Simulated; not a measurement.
# Timings for CH6F2GeOSi: LDA, CCSD(T) and more

CH6F2GeOSi (SMILES CO[Si](F)(F)[GeH3]) has 12 atoms, and is taken here as neutral and with spin multiplicity 1. A run at the CCSD(T)/def2-SVP level (136 basis functions) finished in 30 s, on 4 threads of an Arm Neoverse V1. Every run below took under a minute.

Neighbour distances include: Ge–Si 2.36 Å, Si–F 1.59 Å, Si–O 1.61 Å, C–O 1.42 Å. Single points, run with an electronic-structure code. Hardware for each run: 4 threads of an Arm Neoverse V1.

| Method | Basis | Energy (hartree) | Correlation energy (hartree) | HOMO–LUMO gap (eV) | Dipole (D) | Wall time | Notes |
| --- | --- | --- | --- | --- | --- | --- | --- |
| LDA | def2-TZVPP (298 functions) | −2676.93495 | – | 6.82 | – | 2.2 s |  |
| revPBE-D4 | def2-TZVPP (298 functions) | −2683.13850 | – | 6.93 | – | 3.6 s |  |
| B97M-V | def2-TZVPP (298 functions) | −2682.89799 | – | 7.49 | – | 17 s |  |
| r²SCAN-D4 | def2-TZVPP (298 functions) | −2683.27761 | – | 7.53 | 1.38 | 8.5 s | also forces |
| HSE06-D4 | def2-TZVPP (298 functions) | −2682.73220 | – | 8.39 | – | 6.5 s |  |
| PBE0-D4 | def2-TZVPP (298 functions) | −2682.75283 | – | 9.16 | – | 6.5 s |  |
| ωB97X-V | def2-TZVPP (298 functions) | −2683.11264 | – | 13.53 | – | 15 s |  |
| B2PLYP | def2-TZVPP (298 functions) | −2682.77433 | – | – | – | 11 s | 18 frozen orbitals |
| MP2 | def2-TZVPP (298 functions) | −2681.02399 | −1.28173 | – | – | 7.5 s | 18 frozen orbitals |
| RPA@PBE | def2-TZVPP (298 functions) | −2681.66006 | −2.01185 | – | – | 11 s | 18 frozen orbitals |
| CCSD(T) | def2-SVP (136 functions) | −2680.03863 | −1.07764 | – | – | 30 s | 18 frozen orbitals |

At the same numerical settings on the same kind of machine, B2PLYP/def2-TZVPP took about 5.1 times as long as LDA/def2-TZVPP, MP2/def2-TZVPP about 3.5 times and RPA@PBE/def2-TZVPP about 4.9 times. No ratio to LDA/def2-TZVPP is drawn for r²SCAN-D4/def2-TZVPP or CCSD(T)/def2-SVP, since the runs differ in settings.

The CCSD(T)/def2-SVP run was launched with `dft run in.yaml --threads 4 --pin off --events-out ev --progress --plain --max-ram 11315MiB`.

Times are wall-clock times, each measured once on a host shared with other jobs, which makes it rough. The program was a development build of December 2026, and later builds may differ in speed. Unless noted, its times include a search for a lower state from other starts. The results hold for the settings shown, and need not be converged.
